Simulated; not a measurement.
# The cost of calculations on C4H7NSSi

C4H7NSSi (SMILES Nc1cc([SiH3])cs1) has 14 atoms, and is taken here as neutral and with spin multiplicity 1. A run at the CCSD(T)/def2-SVP level (141 basis functions) needed 25 s, on 2 threads of an Intel Xeon Platinum 8488C (Sapphire Rapids). Every run below took under a minute.

Neighbour distances include: C–S 1.74 to 1.76 Å, Si–C 1.87 Å, C–N 1.39 Å, C–C 1.38 to 1.44 Å. Single points, computed with an electronic-structure code. Each run used 2 threads of an Intel Xeon Platinum 8488C (Sapphire Rapids).

| Method | Basis | Energy (hartree) | Correlation energy (hartree) | Wall time | Notes |
| --- | --- | --- | --- | --- | --- |
| MP2 | def2-TZVPP (337 functions) | −897.68357 | −1.14903 | 14 s | 15 frozen orbitals |
| CCSD(T) | def2-SVP (141 functions) | −897.08246 | −1.02459 | 25 s | 15 frozen orbitals |

No cost ratio is given, since the runs differ in settings.

Another geometry was used too. Neighbour distances include: C–S 1.73 to 1.74 Å, Si–C 1.88 Å, C–N 1.38 Å, C–C 1.36 to 1.42 Å. Single point, computed with an electronic-structure code. Settings: def2-SVP (141 functions); no search from other starts. r²SCAN-D4 took 2.9 s on 2 threads of an Intel Xeon Platinum 8488C (Sapphire Rapids). Result: energy −898.51274 hartree, HOMO–LUMO gap 4.02 eV.

The CCSD(T)/def2-SVP run was launched with `dft run input.yaml --threads 2 --pin off --max-ram 5220MiB --events-out events.jsonl --progress --plain --runs-dir runs`.

Times are wall-clock times, each measured once on a shared host, where other jobs can slow it. The times of the program are those of a development build of December 2026. Unless noted, its times include a search for a lower state from other starts. The results hold for the settings shown, and need not be converged.
